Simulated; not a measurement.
# SiPNH3 at 2 levels of theory: results, times and hardware

SiPNH3 (SMILES N=[Si]P) has 6 atoms, and is taken here as neutral and with spin multiplicity 2. A run at the r²SCAN-D4/def2-SVP level (65 basis functions) finished in 11 s, on 1 thread of an Intel Xeon at 2.5 GHz (Skylake/Cascade Lake).

Neighbour distances: Si–P 2.30 Å, Si–N 1.62 Å, P–H 1.39 Å, N–H 1.01 Å. Single points, computed with an electronic-structure code. Settings: unrestricted. Each run used 1 thread of an Intel Xeon at 2.5 GHz (Skylake/Cascade Lake).

| Method | Basis | Energy (hartree) | Wall time | Notes |
| --- | --- | --- | --- | --- |
| r²SCAN-D4 | def2-SVP (65 functions) | −687.01216 | 11 s | no search from other starts |
| HF | STO-3G (26 functions) | −677.89870 | 6.7 s |  |

No cost ratio is given, since the runs differ in settings. A busy host probably lengthened the runs of r²SCAN-D4/def2-SVP and HF/STO-3G.

The r²SCAN-D4/def2-SVP run was launched with `dft run input.yaml --threads 1 --pin off --max-ram 2610MiB --events-out events.jsonl --progress --plain --runs-dir runs`.

Each time is the wall time of a single run on a shared host, where other jobs can slow it. The program was a development build of December 2026, and later builds may differ in speed. Unless noted, its times include a search for a lower state from other starts. The results hold for the settings shown, and need not be converged.
